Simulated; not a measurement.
# SrZn2N2: results and run times by method

The system is a crystal of composition SrZn2N2. A relaxation of cell and atoms at the r²SCAN level (10 atoms, 6×6×6 k mesh) finished in 2.1 min, on 1 thread of an Intel Xeon Platinum 8375C (Ice Lake). Every run below took under five minutes.

Starting cell: 10 atoms, space group I4/mcm, edges of 6.000 Å, angles of 113°, 113° and 102.7°, 16.46 Å³ per atom. Relaxations of cell and atoms, run with an electronic-structure code. Settings: no spin polarisation.
- PBE (plane waves to 420 eV with PAW; 8×8×8 mesh): 2.1 min on 1 thread of an Arm Neoverse V2; relaxed volume 16.33 Å³/atom, gap 0.33 eV
- PBEsol (plane waves to 420 eV with PAW; 8×8×8 mesh): 2.6 min on 2 threads of an Arm Neoverse V1; relaxed volume 15.31 Å³/atom, gap 0.48 eV
- r²SCAN (plane waves to 500 eV with PAW; 6×6×6 mesh): 2.1 min on 1 thread of an Intel Xeon Platinum 8375C (Ice Lake); relaxed volume 15.66 Å³/atom, gap 0.78 eV

No ratio to PBE is drawn for r²SCAN, since the runs differ in hardware and settings.

The r²SCAN run was launched with `dft run input.yaml --threads 1 --pin off --max-ram 3072MiB --backend cpu --events-out ev --progress --plain --runs-dir out`.

Times are wall-clock times, each measured once on a shared host, where other jobs can slow it. The times of the program are those of a development build of December 2026. Gaps are read on the k mesh, which can miss the band edges. Results belong to these settings; their convergence is not shown here.
